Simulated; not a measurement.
Timings for EuNiGe3: RPBE, r²SCAN and more

The system is a crystal of composition EuNiGe3. A relaxation of cell and atoms at the r²SCAN-D4 level (5 atoms, 7×7×7 k mesh) finished in 6.2 min, on 2 threads of an Intel Xeon at 2.7 GHz. Every run below took under ten minutes.

Starting cell: 5 atoms, space group I4mm, edges of 5.784 Å, angles of 136°, 136° and 63.9°, 18.41 Å³ per atom. Relaxations of cell and atoms, computed with an electronic-structure code. Settings: spin-polarised.

Method     Basis        k mesh  Relaxed volume (Å³/atom)  Gap (eV)  Net moment (μB)  Wall time  Hardware                                        Notes
RPBE       PAW, 420 eV  9×9×9   19.41                     none      6.77             3.0 min    2 threads, Intel Xeon 6975P-C (Granite Rapids)  also fields on a grid
revPBE     PAW, 420 eV  9×9×9   19.24                     none      6.77             2.6 min    2 threads, Intel Xeon 6975P-C (Granite Rapids)  also fields on a grid
r²SCAN-D4  PAW, 500 eV  7×7×7   18.18                     none      6.78             6.2 min    2 threads, Intel Xeon at 2.7 GHz

No ratio to RPBE is drawn for r²SCAN-D4, since the runs differ in hardware and settings.

The r²SCAN-D4 run was launched with:
    dft run input.yaml --threads 2 --pin off --max-ram 5632MiB --backend cpu --events-out ev --progress --plain --runs-dir out

Each time is the wall time of a single run on a host shared with other jobs, which makes it rough. The program was a development build of December 2026, and later builds may differ in speed. With spin, its times can include a search for a lower state. Some runs may not have reached the lowest state. The results hold for the settings shown, and need not be converged.
